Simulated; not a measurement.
# How long does CCSD(T) take for C2H7GeNSi?

C2H7GeNSi (SMILES [SiH3]N=C=[CH][GeH3]) has 12 atoms, and is taken here as neutral and with spin multiplicity 1. A run at the CCSD(T)/def2-TZVPP level (281 basis functions) took 6.9 min, on 4 threads of an Arm Neoverse V1. Every run below took under ten minutes.

Neighbour distances include: Ge–C 1.93 Å, Si–N 1.73 Å, C–N 1.21 Å, C–C 1.31 Å. Single points, computed with an electronic-structure code. Each one ran with 4 threads of an Arm Neoverse V1.

| Method | Basis | Energy (hartree) | Correlation energy (hartree) | HOMO–LUMO gap (eV) | Dipole (D) | Wall time | Notes |
| --- | --- | --- | --- | --- | --- | --- | --- |
| PBE-D4 | def2-TZVPP (281 functions) | −2501.06522 | – | 3.80 | 0.79 | 3.6 s | also forces |
| r²SCAN-D4 | def2-TZVPP (281 functions) | −2501.58837 | – | 4.23 | 0.80 | 7.5 s | also forces |
| PBE0-D4 | def2-TZVPP (281 functions) | −2501.15774 | – | 5.91 | – | 4.9 s |  |
| ωB97M-V | def2-TZVPP (281 functions) | −2501.49573 | – | 10.12 | 0.84 | 18 s | also forces |
| ωB97X-V | def2-TZVPP (281 functions) | −2501.42081 | – | 10.34 | – | 12 s |  |
| B2PLYP | def2-TZVPP (281 functions) | −2501.09606 | – | – | – | 9.0 s | 17 frozen orbitals |
| MP2 | def2-QZVPP (540 functions) | −2499.85455 | −1.19684 | – | – | 39 s | 17 frozen orbitals |
| CCSD(T) | def2-TZVPP (281 functions) | −2499.57231 | −0.97170 | – | – | 6.9 min | 17 frozen orbitals |

With matching settings and hardware, r²SCAN-D4/def2-TZVPP took about 2.1 times as long as PBE-D4/def2-TZVPP, and ωB97M-V/def2-TZVPP about 5.1 times. No ratio to PBE-D4/def2-TZVPP is drawn for the other higher levels, since the runs differ in settings.

The CCSD(T)/def2-TZVPP run was launched with `dft run in.yaml --threads 4 --pin off --events-out ev --progress --plain --max-ram 10444MiB`.

Times are wall-clock times, each measured once on a host shared with other jobs, which makes it rough. The times of the program are those of a development build of December 2026. Unless noted, its times include a search for a lower state from other starts. The results hold for the settings shown, and need not be converged.
